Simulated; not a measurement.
# BSiH3SF2: results and run times by method

BSiH3SF2 (SMILES BS[SiH](F)F) has 8 atoms, and is taken here as neutral and with spin multiplicity 3, which need not be its ground state. A run at the PBE0/def2-TZVPD level (233 basis functions) needed 12 s, on 2 threads of an AMD EPYC 9R45 (Zen 5). Every run below took under a minute.

Neighbour distances include: Si–S 2.15 Å, Si–F 1.61 Å, B–S 1.79 Å, Si–H 1.47 Å. Single point, run with an electronic-structure code. Settings: def2-TZVPD (233 functions); unrestricted. PBE0 took 12 s on 2 threads of an AMD EPYC 9R45 (Zen 5). Result: energy −913.65424 hartree.

Another geometry was used too. Neighbour distances include: Si–S 2.14 Å, Si–F 1.59 Å, B–S 1.76 Å, Si–H 1.44 Å. Single point, computed with an electronic-structure code. Settings: def2-SVP (93 functions); unrestricted; no search from other starts. r²SCAN-D4 took 1.2 s on 2 threads of an AMD EPYC 9R45 (Zen 5). Result: energy −913.45427 hartree.

The PBE0/def2-TZVPD run was launched with `dft run input.yaml --threads 2 --pin off --max-ram 4350MiB --events-out events.jsonl --progress --plain --runs-dir runs`.

Times are wall-clock times, each measured once on a shared host, where other jobs can slow it. The program was a development build of December 2026, and later builds may differ in speed. Unless noted, its times include a search for a lower state from other starts. Results belong to these settings; their convergence is not shown here.
